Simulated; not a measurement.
# SiH6Se at 12 levels of theory: results, times and hardware

SiH6Se has 8 atoms, and is taken here as neutral and with spin multiplicity 1. A run at the CCSD(T)/def2-TZVPP level (174 basis functions) needed 37 s, on 2 threads of an Arm Neoverse V1. Every run below took under a minute.

Neighbour distances: Si–Se 2.28 Å, Se–H 1.47 Å, Si–H 1.48 Å, H–H 0.75 Å. No bond of normal length joins SiH4Se and H2, which come within 3.06 Å. Single points, computed with an electronic-structure code. Each one ran with 2 threads of an Arm Neoverse V1.

| Method | Basis | Energy (hartree) | Correlation energy (hartree) | HOMO–LUMO gap (eV) | Wall time | Notes |
| --- | --- | --- | --- | --- | --- | --- |
| LDA | def2-TZVPP (174 functions) | −2689.98837 | – | – | 0.85 s |  |
| PBE-D4 | def2-TZVPP (174 functions) | −2694.12518 | – | – | 1.6 s |  |
| B97M-V | def2-TZVPP (174 functions) | −2694.13518 | – | – | 8.0 s |  |
| r²SCAN-D4 | def2-TZVPP (174 functions) | −2694.60716 | – | – | 3.4 s |  |
| HF | STO-3G (33 functions) | −2662.61774 | – | – | 0.15 s |  |
| B3LYP-D4 | def2-TZVPP (174 functions) | −2694.72526 | – | – | 2.5 s |  |
| PBE0-D4 | def2-TZVPP (174 functions) | −2694.23782 | – | 7.01 | 2.5 s |  |
| ωB97M-V | def2-TZVPP (174 functions) | −2694.46623 | – | – | 8.0 s |  |
| B2PLYP | def2-TZVPP (174 functions) | −2694.14027 | – | – | 3.9 s | 14 frozen orbitals |
| MP2 | def2-QZVPP (339 functions) | −2693.08235 | −0.75613 | – | 14 s | 14 frozen orbitals |
| RPA@PBE | def2-TZVPP (174 functions) | −2693.00706 | −0.77482 | – | 3.3 s | 14 frozen orbitals |
| CCSD(T) | def2-TZVPP (174 functions) | −2692.76372 | −0.49468 | – | 37 s | 14 frozen orbitals |

With matching settings and hardware, B2PLYP/def2-TZVPP took about 2.5 times as long as PBE-D4/def2-TZVPP, RPA@PBE/def2-TZVPP about 2.1 times and CCSD(T)/def2-TZVPP about 24 times. No ratio to PBE-D4/def2-TZVPP is drawn for MP2/def2-QZVPP, since the runs differ in settings.

The CCSD(T)/def2-TZVPP run was launched with `dft run in.yaml --threads 2 --pin off --events-out ev --progress --plain --max-ram 4352MiB`.

Each time is the wall time of a single run on a shared host, where other jobs can slow it. The times of the program are those of a development build of December 2026. Unless noted, its times include a search for a lower state from other starts. Results belong to these settings; their convergence is not shown here.
